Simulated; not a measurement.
# Timings for C2H3BMg: PBE, CCSD(T) and more

C2H3BMg has 7 atoms, and is taken here as neutral and with spin multiplicity 1. A run at the CCSD(T)/def2-TZVPP level (167 basis functions) took 32 s, on 2 threads of an AMD EPYC 7B13 (Zen 3). Every run below took under a minute.

Neighbour distances include: Mg–C 2.24 Å, Mg–B 2.30 Å, B–C 1.41 Å, Mg–H 1.70 Å. Single points, computed with an electronic-structure code. Settings: def2-TZVPP (167 functions). Each one ran with 2 threads of an AMD EPYC 7B13 (Zen 3).

| Method | Energy (hartree) | Correlation energy (hartree) | HOMO–LUMO gap (eV) | Wall time | Notes |
| --- | --- | --- | --- | --- | --- |
| PBE-D4 | −302.56554 | – | – | 1.9 s |  |
| r²SCAN-D4 | −302.74233 | – | – | 2.7 s |  |
| B3LYP-D4 | −302.87219 | – | – | 2.3 s |  |
| PBE0-D4 | −302.58943 | – | 3.35 | 2.1 s |  |
| ωB97M-V | −302.76860 | – | – | 6.0 s |  |
| CCSD(T) | −302.32963 | −0.67164 | – | 32 s | 4 frozen orbitals |

At the same numerical settings on the same kind of machine, r²SCAN-D4 took about 1.4 times as long as PBE-D4, ωB97M-V about 3.2 times and CCSD(T) about 17 times.

The CCSD(T) run was launched with `dft run in.yaml --threads 2 --pin off --events-out ev --progress --plain --max-ram 4352MiB`.

Times are wall-clock times, each measured once on a shared host, where other jobs can slow it. The program was a development build of December 2026, and later builds may differ in speed. Unless noted, its times include a search for a lower state from other starts. The results hold for the settings shown, and need not be converged.
